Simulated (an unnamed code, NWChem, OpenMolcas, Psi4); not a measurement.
The cost of calculations on AlSbH3F

AlSbH3F (SMILES [F][AlH][SbH2]) has 6 atoms, and is taken here as neutral and with spin multiplicity 1. A run at the CCSD(T)/def2-SVP level (73 basis functions) needed 14 s in the unnamed code, on 1 thread of an Arm Neoverse V1.

Neighbour distances: Al–Sb 2.64 Å, Al–F 1.65 Å, Sb–H 1.71 Å, Al–H 1.58 Å. Single points, run with the unnamed code. Settings: def2-SVP (73 functions); core potential. Hardware for each run: 1 thread of an Arm Neoverse V1.

Method   Energy (hartree)  Correlation energy (hartree)  HOMO–LUMO gap (eV)  Wall time  Notes
PBE      −583.98400        –                             4.04                5.7 s
SVWN5    −582.15668        –                             3.96                3.9 s
r²SCAN   −584.25306        –                             4.53                12 s
HF       −582.26616        –                             10.64               2.1 s
B3LYP    −584.33548        –                             5.38                7.2 s
ωB97M-V  −584.13720        –                             9.39                79 s
ωB97X    −584.24364        –                             9.78                31 s
B2PLYP   −583.75091        –                             –                   10 s       10 frozen orbitals
MP2      −582.63698        −0.37082                      –                   2.5 s      10 frozen orbitals
RPA@PBE  −582.84937        −0.61933                      –                   9.6 s      10 frozen orbitals
CCSD(T)  −582.67734        −0.41118                      –                   14 s       10 frozen orbitals

With matching settings and hardware, B2PLYP took about 1.8 times as long as PBE, MP2 about 0.44 times and RPA@PBE about 1.7 times. A ratio under one can come from fewer iterations or a quieter host. No ratio to PBE is drawn for CCSD(T), since the runs differ in settings. MP2 gives 90 % of the correlation energy of CCSD(T).

The geometry is the same as above. Single points, run with Psi4 1.11. Settings: def2-SVP (73 functions); core potential.

Method   Energy (hartree)  Correlation energy (hartree)  HOMO–LUMO gap (eV)  Dipole (D)  Hardware                                                Notes
PBE      −583.98400        –                             4.04                1.14        1 thread, Intel Xeon at 2.5 GHz (Skylake/Cascade Lake)
r²SCAN   −584.25330        –                             4.53                1.14        1 thread, Intel Xeon at 2.5 GHz (Skylake/Cascade Lake)  also forces
HF       −582.26616        –                             10.64               1.38        1 thread, Intel Xeon at 2.5 GHz (Skylake/Cascade Lake)  also forces
B3LYP    −584.33548        –                             5.38                1.23        1 thread, Intel Xeon at 2.5 GHz (Skylake/Cascade Lake)
B2PLYP   −583.75088        –                             –                   –           1 thread, Intel Xeon Platinum 8488C (Sapphire Rapids)   10 frozen orbitals; density fitting for correlation
MP2      −582.63698        −0.37082                      –                   –           1 thread, Intel Xeon at 2.5 GHz (Skylake/Cascade Lake)  10 frozen orbitals
MP3      −582.65886        −0.39270                      –                   –           1 thread, Intel Xeon at 2.5 GHz (Skylake/Cascade Lake)  10 frozen orbitals
CCSD(T)  −582.67734        −0.41118                      –                   –           1 thread, Intel Xeon at 2.5 GHz (Skylake/Cascade Lake)  10 frozen orbitals

MP2 gives 90 % of the correlation energy of CCSD(T).

The geometry is the same as above. Single points, run with OpenMolcas 26.06. Settings: def2-SVP (73 functions); core potential. Hardware for each run: 1 thread of an AMD EPYC 7R43 (Zen 3).

Method   Energy (hartree)  Correlation energy (hartree)  HOMO–LUMO gap (eV)  Dipole (D)  Notes
PBE      −583.98400        –                             4.04                1.14        also forces
r²SCAN   −584.25307        –                             4.53                1.14        also forces
HF       −582.26616        –                             10.64               1.38        also forces
B3LYP    −584.33547        –                             5.38                1.23        also forces
B2PLYP   −583.75090        –                             –                   –           10 frozen orbitals
MP2      −582.63698        −0.37082                      –                   –           10 frozen orbitals
CCSD(T)  −582.67734        −0.41118                      –                   –           10 frozen orbitals

On like hardware and at like settings, r²SCAN took about as long as PBE, and B3LYP about as long. No ratio to PBE is drawn for B2PLYP, MP2 or CCSD(T), since the runs differ in settings. MP2 gives 90 % of the correlation energy of CCSD(T).

The geometry is the same as above. Single points, run with NWChem 7.3.0. Settings: def2-SVP (73 functions); core potential. Hardware for each run: 1 thread of an Intel Xeon at 2.3 GHz.

Method   Energy (hartree)  Correlation energy (hartree)  HOMO–LUMO gap (eV)  Dipole (D)  Notes
PBE      −583.98400        –                             4.04                1.14        also forces
HF       −582.26616        –                             10.64               1.38        also forces
B3LYP    −584.33548        –                             –                   –           also forces
MP2      −582.63698        −0.37082                      –                   –           10 frozen orbitals; also forces
CCSD(T)  −582.67734        −0.41118                      –                   –           10 frozen orbitals

MP2 gives 90 % of the correlation energy of CCSD(T).

The CCSD(T) (unnamed code) run was launched with:
    dft run run.yaml --threads 1 --pin off --max-ram 3480MiB --events-out events.jsonl --progress --plain --runs-dir runs

Each time is the wall time of a single run on a host shared with other jobs, which makes it rough. The unnamed code was a development build of December 2026, and later builds may differ in speed. Unless noted, its times include a search for a lower state from other starts. Results belong to these settings; their convergence is not shown here.
